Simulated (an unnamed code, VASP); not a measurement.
# What PBE and HSE06 cost for Zr3SnO8

The system is a crystal of composition Zr3SnO8. A run at the HSE06 level (12 atoms, 4×4×4 k mesh) took 94 s in the unnamed code, on one NVIDIA H100 GPU and 2 threads of an AMD EPYC 7R13 (Zen 3).

Cell: 12 atoms, space group Cmmm, edges of 6.243, 6.243 and 3.575 Å, angles of 90°, 90° and 109.2°, 10.97 Å³ per atom. Single points with forces, stress and bands on a path, computed with the unnamed code. Settings: no spin polarisation. Hardware for each run: one NVIDIA H100 GPU and 2 threads of an AMD EPYC 7R13 (Zen 3).

| Method | Basis | k mesh | Gap (eV) | Pressure (GPa) | Largest force (eV/Å) | Wall time |
| --- | --- | --- | --- | --- | --- | --- |
| PBE | PAW, 420 eV | 4×4×8 | 2.25 | 5.2 | 0.183 | 7.3 s |
| r²SCAN | PAW, 500 eV | 4×4×8 | 2.75 | 0.0 | 0.001 | 3.8 s |
| HSE06 | PAW, 420 eV | 4×4×4 | 3.71 | −2.8 | 0.037 | 94 s |
| PBE0 | PAW, 420 eV | 4×4×4 | 4.47 | −2.7 | 0.031 | 1.8 min |

No ratio to PBE is drawn for r²SCAN, HSE06 or PBE0, since the runs differ in settings.

Starting cell: 12 atoms, space group Cmmm, edges of 6.292, 6.292 and 3.597 Å, angles of 90°, 90° and 109.1°, 11.22 Å³ per atom. Relaxations of cell and atoms, run with VASP 6.6.1. Settings: a 4×4×6 k mesh; no spin polarisation.

| Method | Basis | Relaxed volume (Å³/atom) | Gap (eV) |
| --- | --- | --- | --- |
| PBEsol | PAW (O, Sn_d, Zr_sv), 600 eV | 10.88 | 2.14 |
| r²SCAN | PAW (O, Sn_d, Zr_sv), 660 eV | 10.98 | 2.73 |

Each step of the r²SCAN (VASP) run was launched with `mpirun -np 1 vasp_std > vasp.out`.

Each time is the wall time of a single run on a host shared with other jobs, which makes it rough. Other jobs may have used the GPU too. The unnamed code was a development build of December 2026, and later builds may differ in speed. Gaps are read on the k mesh, which can miss the band edges. Results belong to these settings; their convergence is not shown here.
